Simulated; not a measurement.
# LiSbHOCl at 2 levels of theory: results, times and hardware

LiSbHOCl has 5 atoms, and is taken here as neutral and with spin multiplicity 1. A run at the r²SCAN-D4/def2-SVP level (72 basis functions) needed 11 s, on 2 threads of an Intel Xeon at 2.5 GHz (Skylake/Cascade Lake).

Neighbour distances include: Sb–Cl 2.36 Å, Sb–O 1.73 Å, Li–Sb 2.67 Å, Li–Cl 2.38 Å. Single points, computed with an electronic-structure code. Each run used 2 threads of an Intel Xeon at 2.5 GHz (Skylake/Cascade Lake).
- r²SCAN-D4 (def2-SVP, 72 functions; no search from other starts; core potential): 11 s; energy −783.57533 hartree
- HF (STO-3G, 47 functions): 4.0 s; energy −6787.70592 hartree

No ratio is drawn from the two times, since the runs differ in settings. A busy host probably lengthened the runs of r²SCAN-D4/def2-SVP and HF/STO-3G.

The r²SCAN-D4/def2-SVP run was launched with `dft run input.yaml --threads 2 --pin off --max-ram 4350MiB --events-out events.jsonl --progress --plain --runs-dir runs`.

Each time is the wall time of a single run on a shared host, where other jobs can slow it. The times of the program are those of a development build of December 2026. Unless noted, its times include a search for a lower state from other starts. Results belong to these settings; their convergence is not shown here.
